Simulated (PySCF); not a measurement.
# C5H10O at 4 levels of theory: results, times and hardware

C5H10O (SMILES C=CCOCC) has 16 atoms, and is taken here as neutral and with spin multiplicity 1. An NMR calculation at the PBE0/pcSseg-2 level (356 basis functions) took 60 s in PySCF, on 1 thread of an Intel Xeon Platinum 8488C (Sapphire Rapids). Every run below took under five minutes.

Neighbour distances: C–O 1.40 to 1.41 Å, C–C 1.32 to 1.51 Å, C–H 1.08 to 1.10 Å. NMR calculations, run with PySCF 2.14.0 (with in-house routines). Settings: pcSseg-2 (356 functions); density fitting. Hardware for each run: 1 thread of an Intel Xeon Platinum 8488C (Sapphire Rapids).

| Method | Mean C shielding (ppm) | Mean H shielding (ppm) | HOMO–LUMO gap (eV) | Wall time | Notes |
| --- | --- | --- | --- | --- | --- |
| KT3 | 98.2 | 28.05 | 5.15 | 74 s |  |
| B97-2 | 97.3 | 28.06 | 7.16 | 58 s |  |
| PBE0 | 96.5 | 27.93 | 7.47 | 60 s | also field gradients |
| ωB97X-D | 96.5 | 28.05 | 11.20 | 73 s |  |

On like hardware and at like settings, ωB97X-D took about as long as KT3. No ratio to KT3 is drawn for PBE0, since the runs differ in settings.

Times are wall-clock times, each measured once on a shared host, where other jobs can slow it. Results belong to these settings; their convergence is not shown here.
